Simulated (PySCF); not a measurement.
# The cost of calculations on C3H3NOS

C3H3NOS (SMILES Sc1cnoc1) has 9 atoms, and is taken here as neutral and with spin multiplicity 1. An NMR calculation at the PBE0/pcSseg-1 level (124 basis functions) needed 6.8 s in PySCF, on 1 thread of an AMD EPYC 9R14 (Zen 4). Every run below took under a minute.

Neighbour distances include: C–S 1.75 Å, N–O 1.35 Å, C–O 1.34 Å, C–N 1.30 Å. NMR calculations, run with PySCF 2.14.0 (with in-house routines). Settings: density fitting. Each run used 1 thread of an AMD EPYC 9R14 (Zen 4).
- LDA (ANO-RCC-VDZP, 103 functions; also field gradients and a triplet excitation): 33 s; mean C shielding 49.5 ppm, mean H shielding 24.72 ppm, HOMO–LUMO gap 4.16 eV
- PBE0 (pcSseg-1, 124 functions): 6.8 s; mean C shielding 43.6 ppm, mean H shielding 25.16 ppm, HOMO–LUMO gap 6.19 eV

No ratio is drawn from the two times, since the runs differ in settings.

Times are wall-clock times, each measured once on a shared host, where other jobs can slow it. Results belong to these settings; their convergence is not shown here.
